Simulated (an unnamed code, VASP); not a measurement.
# What HSE06 cost for GaAl3N4

The system is a periodic cell of composition GaAl3N4. A run at the HSE06 level (64 atoms, 1×1×1 shifted k mesh) took 16 s in the unnamed code, on one NVIDIA GB300 GPU and 8 threads of an Arm Neoverse V2.

Cell: 64 atoms, space group P1, edges of 8.815 Å, angles of 90°, 10.70 Å³ per atom. Single point with forces, populations and analysis of states, run with the unnamed code. Settings: plane waves to 420 eV with PAW; a 1×1×1 shifted k mesh; no spin polarisation; symmetry off. HSE06 took 16 s on one NVIDIA GB300 GPU and 8 threads of an Arm Neoverse V2. Result: gap 5.42 eV, largest force 0.063 eV/Å.

The cell is the same as above. Single point with forces and stress, run with VASP 6.6.1. Settings: plane waves to 600 eV with PAW (Al, Ga_d, N); a 1×1×1 shifted k mesh; no spin polarisation; symmetry off. PBEsol result: gap 4.06 eV, pressure −0.2 GPa, largest force 0.066 eV/Å.

The HSE06 run was launched with `dft run in.yaml --threads 8 --pin off --max-ram 118750MiB --runs-dir r --events-out ev --progress --plain --backend cuda --devices 0,`.

Each time is the wall time of a single run on a shared host, where other jobs can slow it. Other jobs may have used the GPU too. The times of the unnamed code are those of a development build of December 2026. Gaps are read on the k mesh, which can miss the band edges. The 1×1×1 mesh is coarse, and a denser one would cost more. Results belong to these settings; their convergence is not shown here.
